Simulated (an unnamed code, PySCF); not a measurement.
# How long does CCSD(T) take for CH3AlI2?

CH3AlI2 (SMILES [CH3][Al]([I])[I]) has 7 atoms, and is taken here as neutral and with spin multiplicity 1. A run at the CCSD(T)/def2-SVP level (99 basis functions) took 38 s in the unnamed code, on 1 thread of an Arm Neoverse N1.

Neighbour distances: Al–I 2.47 Å, Al–C 1.93 Å, C–H 1.09 Å. Single points with forces, run with PySCF 2.14.0. Settings: core potential. Hardware for each run: 1 thread of an Intel Xeon at 2.7 GHz.

| Method | Basis | Energy (hartree) | Correlation energy (hartree) | HOMO–LUMO gap (eV) | Dipole (D) | Notes |
| --- | --- | --- | --- | --- | --- | --- |
| SVWN5 | def2-SVPD (138 functions) | −875.52343 | – | 4.17 | 1.68 |  |
| r²SCAN | def2-TZVP (186 functions) | −878.09841 | – | 4.86 | 1.66 |  |
| HF | def2-SVP (99 functions) | −874.87455 | – | 11.36 | 2.00 |  |
| M06-2X | def2-SVPD (138 functions) | −877.58654 | – | 7.75 | 1.80 |  |
| PBE0 | def2-SVP (99 functions) | −877.63257 | – | 6.07 | 1.86 |  |
| MP2 | def2-TZVP (186 functions) | −876.25203 | −1.23096 | – | – | 14 frozen orbitals |

The geometry is the same as above. Single points, computed with the unnamed code. Settings: def2-SVP (99 functions); core potential. Each one ran with 1 thread of an Arm Neoverse N1.

| Method | Energy (hartree) | Correlation energy (hartree) | HOMO–LUMO gap (eV) | Wall time | Notes |
| --- | --- | --- | --- | --- | --- |
| HSE06 | −877.62118 | – | 5.32 | 8.1 s |  |
| MP2 | −875.31178 | −0.43724 | – | 4.2 s | 14 frozen orbitals |
| CCSD(T) | −875.35801 | −0.48347 | – | 38 s | 14 frozen orbitals |

With matching settings and hardware, CCSD(T) took about 9.1 times as long as MP2. MP2 gives 90 % of the correlation energy of CCSD(T).

The CCSD(T)/def2-SVP run was launched with `dft run run.yaml --threads 1 --pin off --max-ram 2610MiB --events-out events.jsonl --progress --plain --runs-dir runs`.

Each time is the wall time of a single run on a host shared with other jobs, which makes it rough. The unnamed code was a development build of December 2026, and later builds may differ in speed. Unless noted, its times include a search for a lower state from other starts. Results belong to these settings; their convergence is not shown here.
